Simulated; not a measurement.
# The cost of calculations on CH8BFSi2

CH8BFSi2 has 13 atoms, and is taken here with a charge of +1 and with spin multiplicity 2. A run at the PBE-QIDH/def2-TZVP level (215 basis functions) needed 33 s, on 4 threads of an Arm Neoverse V1. Every run below took under a minute.

Neighbour distances include: Si–F 1.60 Å, Si–C 1.88 Å, B–Si 2.02 Å, B–C 1.54 Å. Single points, run with an electronic-structure code. Settings: unrestricted. Each run used 4 threads of an Arm Neoverse V1.

| Method | Basis | Energy (hartree) | Wall time | Notes |
| --- | --- | --- | --- | --- |
| CAM-B3LYP-D3(BJ) | ANO-RCC-VTZP (270 functions) | −747.64305 | 31 s | scalar-relativistic |
| r²SCANh-D3(BJ)-ATM | 6-31++G** (146 functions) | −746.09038 | 17 s | also forces |
| PBE-QIDH | def2-TZVP (215 functions) | −745.71261 | 33 s | 13 frozen orbitals; also forces |

No ratio to CAM-B3LYP-D3(BJ)/ANO-RCC-VTZP is drawn for PBE-QIDH/def2-TZVP, since the runs differ in settings.

The PBE-QIDH/def2-TZVP run was launched with `dft run in.yaml --threads 4 --pin off --events-out ev --progress --plain --max-ram 10444MiB`.

Times are wall-clock times, each measured once on a host shared with other jobs, which makes it rough. The program was a development build of December 2026, and later builds may differ in speed. Unless noted, its times include a search for a lower state from other starts. The results hold for the settings shown, and need not be converged.
